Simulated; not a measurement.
# Timings for CHAlN: PBE, CCSDT(Q) and more

CHAlN has 4 atoms, and is taken here as neutral and with spin multiplicity 4, which need not be its ground state. A run at the CCSDT(Q)/cc-pVTZ level (108 basis functions) needed 42 s, on one NVIDIA H100 GPU and 2 threads of an AMD EPYC 7R13 (Zen 3). Every run below took under five minutes.

Neighbour distances: Al–C 2.00 Å, C–N 1.21 Å, N–H 1.02 Å. Single points, computed with an electronic-structure code.

| Method | Basis | Energy (hartree) | Correlation energy (hartree) | Wall time | Hardware | Notes |
| --- | --- | --- | --- | --- | --- | --- |
| PBE | cc-pVTZ (108 functions) | −335.53307 | – | 3.9 s | 1 × NVIDIA H100 + 2 threads, AMD EPYC 7R13 (Zen 3) | unrestricted |
| B97M-V | cc-pVTZ (108 functions) | −335.70359 | – | 4.9 s | 1 × NVIDIA H100 + 2 threads, AMD EPYC 7R13 (Zen 3) | unrestricted |
| r²SCAN | cc-pVTZ (108 functions) | −335.70537 | – | 4.4 s | 1 × NVIDIA H100 + 2 threads, AMD EPYC 7R13 (Zen 3) | unrestricted |
| HF | cc-pVTZ (108 functions) | −334.73581 | – | 4.5 s | 1 thread, AMD EPYC 7R13 (Zen 3) | unrestricted |
| B3LYP | cc-pVTZ (108 functions) | −335.79145 | – | 4.9 s | 1 × NVIDIA H100 + 2 threads, AMD EPYC 7R13 (Zen 3) | unrestricted |
| PBE0 | cc-pVTZ (108 functions) | −335.54987 | – | 7.5 s | 1 × NVIDIA H100 + 2 threads, AMD EPYC 7R13 (Zen 3) | unrestricted |
| ωB97M-V | cc-pVTZ (108 functions) | −335.71434 | – | 6.5 s | 1 × NVIDIA H100 + 2 threads, AMD EPYC 7R13 (Zen 3) | unrestricted |
| B2PLYP | cc-pVTZ (108 functions) | −335.57905 | – | 5.5 s | 1 × NVIDIA H100 + 2 threads, AMD EPYC 7R13 (Zen 3) | 7 frozen orbitals; unrestricted |
| MP2 | cc-pVDZ (51 functions) | −335.00781 | −0.30791 | 3.8 s | 1 thread, Arm Neoverse V1 | 7 frozen orbitals; restricted open-shell; also forces |
| RPA@PBE | cc-pVTZ (108 functions) | −335.33704 | −0.63979 | 4.6 s | 1 × NVIDIA H100 + 2 threads, AMD EPYC 7R13 (Zen 3) | 7 frozen orbitals; unrestricted |
| CCSD(T) | cc-pVTZ (108 functions) | −335.14410 | −0.40828 | 5.5 s | 1 × NVIDIA H100 + 2 threads, AMD EPYC 7R13 (Zen 3) | 7 frozen orbitals; unrestricted |
| CCSD(T) | def2-QZVPP (214 functions) | −335.17664 | −0.42991 | 1.7 min | 4 threads, Arm Neoverse V2 | 7 frozen orbitals; unrestricted |
| CCSDT(Q) | cc-pVTZ (108 functions) | −335.14700 | −0.41118 | 42 s | 1 × NVIDIA H100 + 2 threads, AMD EPYC 7R13 (Zen 3) | 7 frozen orbitals; unrestricted |

No ratio to PBE/cc-pVTZ is drawn for the higher levels, because of different hardware or settings or searches for a lower state. CCSDT(Q)/cc-pVTZ lies 2.90 millihartree below CCSD(T)/cc-pVTZ.

The CCSDT(Q)/cc-pVTZ run was launched with `dft run in.yaml --threads 2 --pin off --events-out ev --progress --plain --max-ram 24576MiB --backend cuda --devices 0, --max-vram 18GiB`.

Times are wall-clock times, each measured once on a shared host, where other jobs can slow it. Other jobs may have used the GPU too. The program was a development build of December 2026, and later builds may differ in speed. Unless noted, its times include a search for a lower state from other starts. Results belong to these settings; their convergence is not shown here.
